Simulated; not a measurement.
# The cost of calculations on C2H2OSe2

C2H2OSe2 (SMILES [Se]=COC=[Se]) has 7 atoms, and is taken here as neutral and with spin multiplicity 1. A run at the CCSD(T)/def2-TZVPP level (217 basis functions) took 3.7 min, on 4 threads of an Arm Neoverse V1.

Neighbour distances: C–Se 1.74 Å, C–O 1.35 Å, C–H 1.09 Å. Single points, run with an electronic-structure code. Hardware for each run: 4 threads of an Arm Neoverse V1.

| Method | Basis | Energy (hartree) | Correlation energy (hartree) | HOMO–LUMO gap (eV) | Dipole (D) | Wall time | Notes |
| --- | --- | --- | --- | --- | --- | --- | --- |
| LDA | def2-TZVPP (217 functions) | −4947.67951 | – | 1.61 | – | 1.4 s |  |
| revPBE-D4 | def2-TZVPP (217 functions) | −4955.33312 | – | 1.69 | – | 2.4 s |  |
| B97M-V | def2-TZVPP (217 functions) | −4954.84624 | – | 2.17 | – | 9.5 s |  |
| r²SCAN-D4 | def2-TZVPP (217 functions) | −4955.64563 | – | 1.95 | 2.15 | 5.5 s | also forces |
| CAM-B3LYP-D4 | def2-TZVPP (217 functions) | −4955.92690 | – | 5.93 | – | 7.0 s |  |
| HSE06-D4 | def2-TZVPP (217 functions) | −4955.00827 | – | 2.83 | – | 5.5 s |  |
| PBE0-D4 | def2-TZVPP (217 functions) | −4955.00921 | – | 3.60 | – | 3.8 s |  |
| PBE-QIDH | def2-TZVPP (217 functions) | −4954.33997 | – | – | – | 9.5 s | 21 frozen orbitals |
| MP2 | def2-QZVPP (409 functions) | −4953.26588 | −1.72989 | – | – | 33 s | 21 frozen orbitals |
| RPA@PBE | def2-TZVPP (217 functions) | −4953.00311 | −1.64487 | – | – | 8.0 s | 21 frozen orbitals |
| CCSD(T) | def2-TZVPP (217 functions) | −4952.58020 | −1.14564 | – | – | 3.7 min | 21 frozen orbitals |

At the same numerical settings on the same kind of machine, PBE-QIDH/def2-TZVPP took about 6.8 times as long as LDA/def2-TZVPP, RPA@PBE/def2-TZVPP about 5.7 times and CCSD(T)/def2-TZVPP about 160 times. No ratio to LDA/def2-TZVPP is drawn for r²SCAN-D4/def2-TZVPP or MP2/def2-QZVPP, since the runs differ in settings.

The CCSD(T)/def2-TZVPP run was launched with `dft run in.yaml --threads 4 --pin off --events-out ev --progress --plain --max-ram 10444MiB`.

Times are wall-clock times, each measured once on a host shared with other jobs, which makes it rough. The times of the program are those of a development build of December 2026. Unless noted, its times include a search for a lower state from other starts. The results hold for the settings shown, and need not be converged.
